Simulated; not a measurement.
# The cost of calculations on Os2O4

Os2O4 has 6 atoms, and is taken here as neutral and with spin multiplicity 1. A run at the CCSD(T)/def2-SVP level (120 basis functions) took 69 s, on 4 threads of an Arm Neoverse V2, building on an earlier run.

Neighbour distances: Os–Os 2.37 Å, Os–O 1.69 to 1.98 Å, O–O 1.41 Å. Single points, run with an electronic-structure code. Settings: no search from other starts; core potential; started from an earlier run. Each run used 4 threads of an Arm Neoverse V2.

| Method | Basis | Energy (hartree) | Correlation energy (hartree) | HOMO–LUMO gap (eV) | Dipole (D) | Wall time | Notes |
| --- | --- | --- | --- | --- | --- | --- | --- |
| PBE-D4 | def2-TZVP (204 functions) | −482.15483 | – | 0.04 | 1.64 | 2.8 s | also forces |
| B97M-V | def2-TZVP (204 functions) | −482.17555 | – | 0.39 | – | 8.5 s |  |
| r²SCAN-D4 | def2-TZVP (204 functions) | −482.26029 | – | 0.25 | – | 4.2 s |  |
| HSE06-D4 | def2-TZVP (204 functions) | −481.92136 | – | 1.15 | – | 3.1 s |  |
| PBE0-D4 | def2-TZVP (204 functions) | −481.93231 | – | 1.90 | – | 4.1 s |  |
| PBE-QIDH | def2-TZVP (204 functions) | −481.55677 | – | – | – | 7.0 s | 4 frozen orbitals |
| MP2 | def2-TZVP (204 functions) | −480.93886 | −1.93057 | – | – | 14 s | 4 frozen orbitals |
| CCSD(T) | def2-SVP (120 functions) | −480.20770 | −1.63587 | – | – | 69 s | 4 frozen orbitals |

No ratio to PBE-D4/def2-TZVP is drawn for the higher levels, since the runs differ in settings. The T1 diagnostic reaches 0.090, so coupled cluster is less dependable here than usual.

The CCSD(T)/def2-SVP run was launched with `dft run in.yaml --threads 4 --pin off --events-out ev --progress --plain --max-ram 4787MiB`.

Each time is the wall time of a single run on a shared host, where other jobs can slow it. The times of the program are those of a development build of December 2026. Results belong to these settings; their convergence is not shown here.
